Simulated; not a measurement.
Si2SbH7 at 9 levels of theory: results, times and hardware

Si2SbH7 has 10 atoms, and is taken here with a charge of +1 and with spin multiplicity 2. A run at the CCSD(T)/def2-SVP level (97 basis functions) needed 2.5 min, on 1 thread of an Arm Neoverse V1. Every run below took under five minutes.

Neighbour distances: Si–Sb 2.57 Å, Sb–H 1.71 Å, Si–H 1.49 Å. Single points, computed with an electronic-structure code. Settings: def2-SVP (97 functions); unrestricted; core potential. Hardware for each run: 1 thread of an Arm Neoverse V1.

Method     Energy (hartree)  Correlation energy (hartree)  Wall time  Notes
PBE        −822.59760        –                             23 s
revPBE     −822.84790        –                             26 s
r²SCAN     −822.95637        –                             50 s
HF         −820.70499        –                             11 s
B3LYP      −823.04562        –                             33 s
CAM-B3LYP  −822.90302        –                             33 s
PBE0       −822.67444        –                             37 s
MP2        −821.01107        −0.30608                      10 s       14 frozen orbitals
CCSD(T)    −821.08551        −0.38052                      2.5 min    14 frozen orbitals

No ratio to PBE is drawn for the higher levels, because of different settings or searches for a lower state. MP2 gives 80 % of the correlation energy of CCSD(T).

The CCSD(T) run was launched with:
    dft run job.yaml --threads 1 --pin off --max-ram 2610MiB --events-out events.jsonl --progress --plain --runs-dir runs

Times are wall-clock times, each measured once on a host shared with other jobs, which makes it rough. The program was a development build of December 2026, and later builds may differ in speed. Unless noted, its times include a search for a lower state from other starts. Results belong to these settings; their convergence is not shown here.
